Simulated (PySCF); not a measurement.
C10H10Eu at 6 levels of theory: results, times and hardware

C10H10Eu has 21 atoms, and is taken here with a charge of +1 and with spin multiplicity 1. A run at the B3LYP level (223 basis functions) finished in 47 s in PySCF, on 4 threads of an Arm Neoverse V1, building on an earlier run. Every run below took under a minute.

Neighbour distances: Eu–C 2.67 Å, C–C 1.42 Å, C–H 1.09 Å. Single points with forces, computed with PySCF 2.14.0. Settings: Eu lcecp-1-SVP with ECP52, C def2-SVP, H def2-SVP (223 functions); density fitting; 6 f electrons in the core, outside the multiplicity; started from an earlier run. Each one ran with 4 threads of an Arm Neoverse V1.

Method     Energy (hartree)  HOMO–LUMO gap (eV)  Wall time
PBE        −421.46197        2.63                20 s
revPBE     −421.89193        2.71                20 s
TPSS       −422.05236        2.82                39 s
B3LYP      −421.96194        3.96                47 s
CAM-B3LYP  −421.68143        6.61                41 s
TPSSh      −422.00829        3.55                44 s

No ratio to PBE is drawn for the higher levels, because of a start from an earlier run.

The B3LYP run was launched with:
    OMP_NUM_THREADS=4 python run.py

Times are wall-clock times, each measured once on a shared host, where other jobs can slow it. The results hold for the settings shown, and need not be converged.
